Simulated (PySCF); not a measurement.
# The cost of calculations on C6H8N2

C6H8N2 (SMILES CNc1ccncc1) has 16 atoms, and is taken here as neutral and with spin multiplicity 1. An NMR calculation at the PBE0/pcSseg-2 level (400 basis functions) took 2.4 min in PySCF, on 2 threads of an AMD EPYC. Every run below took under five minutes.

Neighbour distances: C–N 1.33 to 1.44 Å, C–C 1.38 to 1.40 Å, N–H 1.00 Å, C–H 1.08 to 1.10 Å. NMR calculations, run with PySCF 2.14.0 (with in-house routines). Settings: pcSseg-2 (400 functions); density fitting. Each one ran with 2 threads of an AMD EPYC.

| Method | Mean C shielding (ppm) | Mean H shielding (ppm) | HOMO–LUMO gap (eV) | Wall time | Notes |
| --- | --- | --- | --- | --- | --- |
| KT3 | 69.1 | 26.48 | 4.27 | 2.4 min |  |
| B97-2 | 63.9 | 26.39 | 5.87 | 2.0 min |  |
| PBE0 | 62.3 | 26.24 | 6.13 | 2.4 min | also field gradients |
| ωB97X-D | 60.8 | 26.36 | 9.62 | 2.8 min |  |

On like hardware and at like settings, ωB97X-D took about 1.2 times as long as KT3. No ratio to KT3 is drawn for PBE0, since the runs differ in settings.

Times are wall-clock times, each measured once on a shared host, where other jobs can slow it. Results belong to these settings; their convergence is not shown here.
